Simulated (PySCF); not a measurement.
# C4H8N2Si: results and run times by method

C4H8N2Si (SMILES CCC(C#N)=N[SiH3]) has 15 atoms, and is taken here as neutral and with spin multiplicity 1. An NMR calculation at the PBE0/pcSseg-1 level (166 basis functions) needed 24 s in PySCF, on 1 thread of an AMD EPYC 7R43 (Zen 3). Every run below took under a minute.

Neighbour distances include: Si–N 1.72 Å, C–N 1.15 to 1.26 Å, C–C 1.43 to 1.53 Å, Si–H 1.46 to 1.47 Å. NMR calculations with field gradients, computed with PySCF 2.14.0 (with in-house routines). Settings: pcSseg-1 (166 functions); density fitting. Hardware for each run: 1 thread of an AMD EPYC 7R43 (Zen 3).
- BHandHLYP: 19 s; mean C shielding 101.7 ppm, mean H shielding 28.98 ppm, HOMO–LUMO gap 8.14 eV
- PBE0: 24 s; mean C shielding 102.3 ppm, mean H shielding 28.69 ppm, HOMO–LUMO gap 5.60 eV

No ratio is drawn from the two times, since the runs differ in settings.

Times are wall-clock times, each measured once on a host shared with other jobs, which makes it rough. The results hold for the settings shown, and need not be converged.
